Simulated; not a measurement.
Timings for NaAsH: PBE, full CI and more

NaAsH has 3 atoms, and is taken here with a charge of +1 and with spin multiplicity 3, which need not be its ground state. A run at the full CI/cc-pVDZ level (50 basis functions) needed 69 s, on 1 thread of an Arm Neoverse V1.

Neighbour distances: As–H 1.54 Å. No bond of normal length joins AsH and Na, which come within 3.87 Å. Single points, computed with an electronic-structure code.

Method          Basis                      Energy (hartree)  Correlation energy (hartree)  Wall time  Hardware                   Notes
PBE             cc-pVTZ (91 functions)     −2398.09689       –                             2.8 s      1 thread, Arm Neoverse V2  unrestricted
revPBE          cc-pVTZ (91 functions)     −2398.33990       –                             2.8 s      1 thread, Arm Neoverse V2  unrestricted
r²SCAN          cc-pVTZ (91 functions)     −2398.51945       –                             7.0 s      1 thread, Arm Neoverse V2  unrestricted
HF              cc-pVTZ (91 functions)     −2396.49018       –                             1.1 s      1 thread, Arm Neoverse V2  unrestricted
B3LYP           cc-pVTZ (91 functions)     −2398.60987       –                             4.3 s      1 thread, Arm Neoverse V2  unrestricted
PBE0            cc-pVTZ (91 functions)     −2398.18246       –                             3.7 s      1 thread, Arm Neoverse V2  unrestricted
ωB97M-V         cc-pVTZ (91 functions)     −2398.41434       –                             16 s       1 thread, Arm Neoverse V2  unrestricted
B2PLYP          cc-pVTZ (91 functions)     −2398.02747       –                             5.5 s      1 thread, Arm Neoverse V2  19 frozen orbitals; unrestricted
MP2             def2-mTZVP (53 functions)  −2396.68997       −0.25402                      0.54 s     1 thread, Arm Neoverse V2  10 frozen orbitals; unrestricted
RPA@PBE         cc-pVTZ (91 functions)     −2396.67413       −0.20488                      3.9 s      1 thread, Arm Neoverse V2  19 frozen orbitals; unrestricted
SC-NEVPT2(4,4)  STO-3G (28 functions)      −2369.64232       –                             0.51 s     1 thread, Arm Neoverse V1  frozen core; restricted open-shell; also forces
CCSD(T)         cc-pVTZ (91 functions)     −2396.61017       −0.11999                      2.4 s      1 thread, Arm Neoverse V2  19 frozen orbitals; unrestricted
CCSDT           cc-pVDZ (50 functions)     −2396.50951       −0.09625                      3.3 s      1 thread, Arm Neoverse V1  19 frozen orbitals; unrestricted; no search from other starts
CCSDT(Q)        cc-pVTZ (91 functions)     −2396.61099       −0.12080                      66 s       1 thread, Arm Neoverse V2  19 frozen orbitals; unrestricted
full CI         cc-pVDZ (50 functions)     −2396.50926       –                             69 s       1 thread, Arm Neoverse V1  19 frozen orbitals; restricted open-shell

No ratio to PBE/cc-pVTZ is drawn for the higher levels, because of different hardware or settings or searches for a lower state. CCSDT(Q)/cc-pVTZ lies 0.82 millihartree below CCSD(T)/cc-pVTZ.

The full CI/cc-pVDZ run was launched with:
    dft run in.yaml --threads 1 --pin off --events-out ev --progress --plain --max-ram 2393MiB

Times are wall-clock times, each measured once on a shared host, where other jobs can slow it. The program was a development build of December 2026, and later builds may differ in speed. Unless noted, its times include a search for a lower state from other starts. The results hold for the settings shown, and need not be converged.
